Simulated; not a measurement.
# How long does HSE06 take for W16S32?

The system is a slab of composition W16S32. A run at the HSE06-D3(BJ) level (48 atoms, 1×1×1 k mesh) finished in 35 s, on 8 threads of an AMD EPYC 9R45 (Zen 5).

Cell: 48 atoms, edges of 12.612, 12.612 and 18.640 Å, angles of 90°, 90° and 120°. Single points, computed with an electronic-structure code. Settings: a 1×1×1 k mesh; no spin polarisation.
- PBE (plane waves to 420 eV with PAW; also forces): 3.0 s on 8 threads of an AMD EPYC 9R45 (Zen 5); gap 2.43 eV, largest force 0.105 eV/Å
- RPBE (plane waves to 420 eV with PAW; also forces): 3.1 s on 8 threads of an AMD EPYC 9R45 (Zen 5); gap 2.44 eV, largest force 0.290 eV/Å
- r²SCAN (plane waves to 500 eV with PAW; also forces): 16 s on 8 threads of an AMD EPYC 9R45 (Zen 5); gap 2.59 eV, largest force 0.207 eV/Å
- HSE06-D3(BJ) (plane waves to 420 eV with PAW): 35 s on 8 threads of an AMD EPYC 9R45 (Zen 5); gap 3.07 eV
- HSE06-D3(BJ) (plane waves to 420 eV with PAW): 13 s on one NVIDIA H100 GPU and 4 threads of an AMD EPYC 7R13 (Zen 3); gap 3.07 eV

No ratio to PBE is drawn for r²SCAN, HSE06-D3(BJ) (CPU) or HSE06-D3(BJ) (GPU), since the runs differ in hardware or settings. From PBE to HSE06-D3(BJ) (CPU) the gap goes from 2.43 to 3.07 eV.

The HSE06-D3(BJ) (CPU) run was launched with `dft run input.yaml --threads 8 --pin off --max-ram 15360MiB --backend cpu --events-out ev --progress --plain --runs-dir out`.

Each time is the wall time of a single run on a host shared with other jobs, which makes it rough. Other jobs may have used the GPU too. The program was a development build of December 2026, and later builds may differ in speed. Gaps lie between the cell's highest filled and lowest empty level on the k mesh. Results belong to these settings; their convergence is not shown here.
